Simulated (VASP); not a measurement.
# NbNiGaP3 at 2 levels of theory: results, times and hardware

The system is a crystal of composition NbNiGaP3. A run at the r²SCAN level (6 atoms, 8×8×6 k mesh) needed 18 min in VASP, with 1 MPI rank on an Intel Xeon (Emerald Rapids).

Cell: 6 atoms, space group Cmmm, edges of 5.275, 5.275 and 4.883 Å, angles of 90°, 90° and 121.1°, 19.38 Å³ per atom. Single points with forces and stress, run with VASP 6.6.1. Settings: an 8×8×6 k mesh. Hardware for each run: 1 MPI rank on an Intel Xeon (Emerald Rapids).

| Method | Basis | Gap (eV) | Pressure (GPa) | Largest force (eV/Å) | Wall time | Notes |
| --- | --- | --- | --- | --- | --- | --- |
| PBE | PAW (Ga_d, Nb_sv, Ni, P), 600 eV | none | −0.1 | 0.011 | 13 min | spin-polarised; also populations and fields on a grid |
| r²SCAN | PAW (Ga_d, Nb_sv, Ni, P), 660 eV | none | −2.2 | 0.287 | 18 min | no spin polarisation |

No ratio is drawn from the two times, since the runs differ in settings. The time of r²SCAN includes a first step with PBE, which took 5.5 min.

Each step of the r²SCAN run was launched with `mpirun -np 1 vasp_std > vasp.out`.

Each time is the wall time of a single run on a shared host, where other jobs can slow it. The results hold for the settings shown, and need not be converged.
